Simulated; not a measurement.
# How long does CCSD(T) take for B4H2?

B4H2 has 6 atoms, and is taken here as neutral and with spin multiplicity 1. A run at the CCSD(T)/def2-TZVPPD level (182 basis functions) needed 11 s, on 4 threads of an Arm Neoverse V2, building on an earlier run. Every run below took under a minute.

Neighbour distances: B–B 1.60 to 1.71 Å, B–H 1.20 Å. Single points, computed with an electronic-structure code. Settings: no search from other starts; started from an earlier run. Each run used 4 threads of an Arm Neoverse V2.

| Method | Basis | Energy (hartree) | Correlation energy (hartree) | HOMO–LUMO gap (eV) | Wall time | Notes |
| --- | --- | --- | --- | --- | --- | --- |
| PBE-D4 | def2-TZVPD (166 functions) | −100.30612 | – | 0.94 | 0.90 s |  |
| r²SCAN-D4 | def2-TZVPD (166 functions) | −100.39916 | – | 1.28 | 1.7 s |  |
| PBE0-D4 | def2-TZVPD (166 functions) | −100.32374 | – | 2.95 | 1.1 s |  |
| CCSD(T) | def2-TZVPPD (182 functions) | −100.18218 | −0.42824 | – | 11 s | 4 frozen orbitals |

No ratio to PBE-D4/def2-TZVPD is drawn for r²SCAN-D4/def2-TZVPD, PBE0-D4/def2-TZVPD or CCSD(T)/def2-TZVPPD, because of different settings or a start from an earlier run.

The CCSD(T)/def2-TZVPPD run was launched with `dft run in.yaml --threads 4 --pin off --events-out ev --progress --plain --max-ram 3916MiB`.

Each time is the wall time of a single run on a host shared with other jobs, which makes it rough. The times of the program are those of a development build of December 2026. Results belong to these settings; their convergence is not shown here.
